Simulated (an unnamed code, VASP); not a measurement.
# Au2CuGe2: PBEsol and r²SCAN

The system is a crystal of composition Au2CuGe2. A relaxation of cell and atoms at the r²SCAN level (5 atoms, 6×6×6 k mesh) needed 1.9 min in the unnamed code, on 1 thread of an Arm Neoverse V1.

Starting cell: 5 atoms, space group I4/mmm, edges of 5.787 Å, angles of 136.9°, 136.9° and 62.6°, 17.89 Å³ per atom. Relaxation of cell and atoms, run with the unnamed code. Settings: plane waves to 500 eV with PAW; a 6×6×6 k mesh; no spin polarisation. r²SCAN took 1.9 min on 1 thread of an Arm Neoverse V1. Result: relaxed volume 19.28 Å³/atom, no gap.

Starting cell: 5 atoms, space group I4/mmm, edges of 5.742 Å, angles of 136.7°, 136.7° and 62.9°, 17.59 Å³ per atom. Relaxation of cell and atoms, computed with VASP 6.6.1. Settings: plane waves to 600 eV with PAW (Au, Cu, Ge_d); a 6×6×6 k mesh; no spin polarisation; PBEsol. Result: relaxed volume 18.93 Å³/atom, no gap.

The r²SCAN run was launched with `dft run input.yaml --threads 1 --pin off --max-ram 2560MiB --backend cpu --events-out ev --progress --plain --runs-dir out`.

Times are wall-clock times, each measured once on a shared host, where other jobs can slow it. The times of the unnamed code are those of a development build of December 2026. Results belong to these settings; their convergence is not shown here.
